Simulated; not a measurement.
# Timings for SbH3SO: PBE and r²SCAN

SbH3SO (SMILES S[O][SbH2]) has 6 atoms, and is taken here as neutral and with spin multiplicity 1. A geometry optimisation at the r²SCAN/def2-SVP level (73 basis functions) finished in 26 s, on 1 thread of an Arm Neoverse V1.

Neighbour distances at the start: Sb–O 2.04 Å, S–O 1.63 Å, Sb–H 1.70 to 1.71 Å, S–H 1.35 Å. Geometry optimisations, run with an electronic-structure code. Settings: def2-SVP (73 functions); core potential.
- PBE: 25 s on 1 thread of an Intel Xeon Platinum 8259CL (Cascade Lake); energy −714.97264 hartree, dipole 2.01 D
- r²SCAN: 26 s on 1 thread of an Arm Neoverse V1; energy −715.25536 hartree, dipole 2.18 D

No ratio is drawn from the two times, since the runs differ in hardware.

The r²SCAN run was launched with `dft run input.yaml --threads 1 --pin off --max-ram 2048MiB --backend cpu --events-out ev --progress --plain --runs-dir out`.

Each time is the wall time of a single run on a host shared with other jobs, which makes it rough. The times of the program are those of a development build of December 2026. Unless noted, its times include a search for a lower state from other starts. Results belong to these settings; their convergence is not shown here.
